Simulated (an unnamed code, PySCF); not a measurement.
# The cost of calculations on C2H3KN

C2H3KN has 7 atoms, and is taken here with a charge of +1 and with spin multiplicity 1. A run at the CCSD(T)/def2-TZVPPD level (198 basis functions) finished in 56 s in the unnamed code, on 2 threads of an Arm Neoverse V2. Every run below took under a minute.

Neighbour distances: K–N 2.67 Å, C–N 1.15 Å, C–C 1.44 Å, C–H 1.09 Å. Single points, computed with the unnamed code. Each one ran with 2 threads of an Arm Neoverse V2.

| Method | Basis | Energy (hartree) | Correlation energy (hartree) | Wall time | Notes |
| --- | --- | --- | --- | --- | --- |
| PBE-D4 | def2-TZVPPD (198 functions) | −732.20667 | – | 2.4 s |  |
| revPBE-D4 | def2-TZVPPD (198 functions) | −732.46601 | – | 2.5 s |  |
| B97M-V | def2-TZVPPD (198 functions) | −732.43451 | – | 12 s |  |
| r²SCAN-D4 | def2-TZVPPD (198 functions) | −732.47937 | – | 4.7 s |  |
| HF | STO-3G (31 functions) | −723.33013 | – | 0.10 s |  |
| B3LYP-D4 | def2-TZVPPD (198 functions) | −732.61635 | – | 3.0 s |  |
| HSE06-D4 | def2-TZVPPD (198 functions) | −732.24747 | – | 2.7 s |  |
| ωB97M-V | def2-TZVPPD (198 functions) | −732.51697 | – | 13 s |  |
| B2PLYP | def2-TZVPPD (198 functions) | −732.33883 | – | 6.0 s | 8 frozen orbitals |
| MP2 | def2-QZVPPD (358 functions) | −731.78612 | −0.74686 | 15 s | 8 frozen orbitals |
| CCSD(T) | def2-TZVPPD (198 functions) | −731.74161 | −0.71912 | 56 s | 8 frozen orbitals |

On like hardware and at like settings, ωB97M-V/def2-TZVPPD took about 5.4 times as long as PBE-D4/def2-TZVPPD, B2PLYP/def2-TZVPPD about 2.5 times and CCSD(T)/def2-TZVPPD about 23 times. No ratio to PBE-D4/def2-TZVPPD is drawn for MP2/def2-QZVPPD, since the runs differ in settings.

Another geometry was used too. Neighbour distances: K–N 2.66 Å, C–N 1.16 Å, C–C 1.45 Å, C–H 1.10 Å. Single points, run with PySCF 2.14.0 (with in-house routines). Settings: def2-TZVP (144 functions); density fitting. Each run used 1 thread of an Arm Neoverse V1.

| Method | Energy (hartree) | HOMO–LUMO gap (eV) |
| --- | --- | --- |
| M06-L | −732.57576 | 7.93 |
| HF | −731.01951 | 13.69 |
| TPSSh-D3(BJ) | −732.61887 | 8.18 |

The CCSD(T)/def2-TZVPPD run was launched with `dft run in.yaml --threads 2 --pin off --events-out ev --progress --plain --max-ram 5222MiB`.

Each time is the wall time of a single run on a host shared with other jobs, which makes it rough. The times of the unnamed code are those of a development build of December 2026. Unless noted, its times include a search for a lower state from other starts. The results hold for the settings shown, and need not be converged.
